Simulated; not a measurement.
# The cost of calculations on BGeSiH2F

BGeSiH2F (SMILES [BH2][Ge]#[Si]F) has 6 atoms, and is taken here as neutral and with spin multiplicity 1. A run at the r²SCAN-D4/def2-SVP level (88 basis functions) took 1.1 s, on 2 threads of an Intel Xeon Platinum 8488C (Sapphire Rapids). Every run below took under ten seconds.

Neighbour distances: Ge–Si 2.41 Å, B–Ge 1.98 Å, Si–F 1.67 Å, B–H 1.18 Å. Single points, computed with an electronic-structure code. Hardware for each run: 2 threads of an Intel Xeon Platinum 8488C (Sapphire Rapids).

| Method | Basis | Energy (hartree) | Wall time | Notes |
| --- | --- | --- | --- | --- |
| r²SCAN-D4 | def2-SVP (88 functions) | −2491.79664 | 1.1 s | no search from other starts |
| HF | STO-3G (39 functions) | −2460.83289 | 0.20 s |  |

No ratio is drawn from the two times, since the runs differ in settings.

The r²SCAN-D4/def2-SVP run was launched with `dft run input.yaml --threads 2 --pin off --max-ram 4350MiB --events-out events.jsonl --progress --plain --runs-dir runs`.

Each time is the wall time of a single run on a shared host, where other jobs can slow it. The times of the program are those of a development build of December 2026. Unless noted, its times include a search for a lower state from other starts. Results belong to these settings; their convergence is not shown here.
